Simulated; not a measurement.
# How long does CCSD(T) take for C3H7BN2Si?

C3H7BN2Si (SMILES Bc1cn([SiH3])cn1) has 14 atoms, and is taken here as neutral and with spin multiplicity 1. A run at the CCSD(T)/def2-SVP level (137 basis functions) finished in 56 s, on 2 threads of an Intel Xeon at 2.5 GHz (Skylake/Cascade Lake).

Neighbour distances include: Si–N 1.79 Å, C–N 1.30 to 1.40 Å, C–C 1.39 Å, B–C 1.52 Å. Single points, computed with an electronic-structure code. Hardware for each run: 2 threads of an Intel Xeon at 2.5 GHz (Skylake/Cascade Lake).

| Method | Basis | Energy (hartree) | Correlation energy (hartree) | Wall time | Notes |
| --- | --- | --- | --- | --- | --- |
| MP2 | def2-TZVPP (326 functions) | −541.39244 | −1.09496 | 35 s | 11 frozen orbitals |
| CCSD(T) | def2-SVP (137 functions) | −540.89867 | −0.98528 | 56 s | 11 frozen orbitals |

No ratio is drawn from the two times, since the runs differ in settings.

Another geometry was used too. Neighbour distances include: Si–N 1.75 Å, C–N 1.28 to 1.39 Å, C–C 1.38 Å, B–C 1.53 Å. Single point, run with an electronic-structure code. Settings: def2-SVP (137 functions); no search from other starts. r²SCAN-D4 took 11 s on 2 threads of an Intel Xeon at 2.5 GHz (Skylake/Cascade Lake). Result: energy −541.91249 hartree, HOMO–LUMO gap 4.26 eV.

The CCSD(T)/def2-SVP run was launched with `dft run input.yaml --threads 2 --pin off --max-ram 5220MiB --events-out events.jsonl --progress --plain --runs-dir runs`.

Times are wall-clock times, each measured once on a host shared with other jobs, which makes it rough. The program was a development build of December 2026, and later builds may differ in speed. Unless noted, its times include a search for a lower state from other starts. The results hold for the settings shown, and need not be converged.
